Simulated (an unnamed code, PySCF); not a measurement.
# Timings for CH7Ge2NSi: r²SCAN, CCSD(T) and more

CH7Ge2NSi (SMILES N#[C][GeH]([SiH3])[GeH3]) has 12 atoms, and is taken here as neutral and with spin multiplicity 1. A run at the CCSD(T)/def2-SVP level (145 basis functions) took 49 s in the unnamed code, on 2 threads of an Arm Neoverse V2.

Neighbour distances include: Ge–Ge 2.44 Å, Ge–Si 2.40 Å, Ge–C 1.94 Å, C–N 1.17 Å. Single points, computed with the unnamed code. Each run used 2 threads of an Arm Neoverse V2.

| Method | Basis | Energy (hartree) | Correlation energy (hartree) | Wall time | Notes |
| --- | --- | --- | --- | --- | --- |
| MP2 | def2-TZVPP (298 functions) | −4537.09196 | −0.98501 | 15 s | 25 frozen orbitals |
| CCSD(T) | def2-SVP (145 functions) | −4536.28103 | −0.91691 | 49 s | 25 frozen orbitals |

No ratio is drawn from the two times, since the runs differ in settings.

Another geometry was used too. Neighbour distances include: Ge–Ge 2.40 Å, Ge–Si 2.36 Å, Ge–C 1.92 Å, C–N 1.15 Å. TDDFT calculation with polarisability and fields on a grid, computed with PySCF 2.14.0 (with in-house routines). Settings: def2-SVPD (196 functions); density fitting; PBE0 (6 singlets and 2 triplets). Result: lowest singlet excitation 6.66 eV, HOMO–LUMO gap 7.58 eV.

Neighbour distances include: Ge–Ge 2.40 Å, Ge–Si 2.36 Å, Ge–C 1.92 Å, C–N 1.15 Å. Single point, run with the unnamed code. Settings: def2-SVP (145 functions); no search from other starts. r²SCAN-D4 took 3.6 s on 2 threads of an Arm Neoverse V2. Result: energy −4539.77090 hartree, HOMO–LUMO gap 6.31 eV.

The CCSD(T)/def2-SVP run was launched with `dft run input.yaml --threads 2 --pin off --max-ram 5220MiB --events-out events.jsonl --progress --plain --runs-dir runs`.

Times are wall-clock times, each measured once on a host shared with other jobs, which makes it rough. The unnamed code was a development build of December 2026, and later builds may differ in speed. Unless noted, its times include a search for a lower state from other starts. The results hold for the settings shown, and need not be converged.
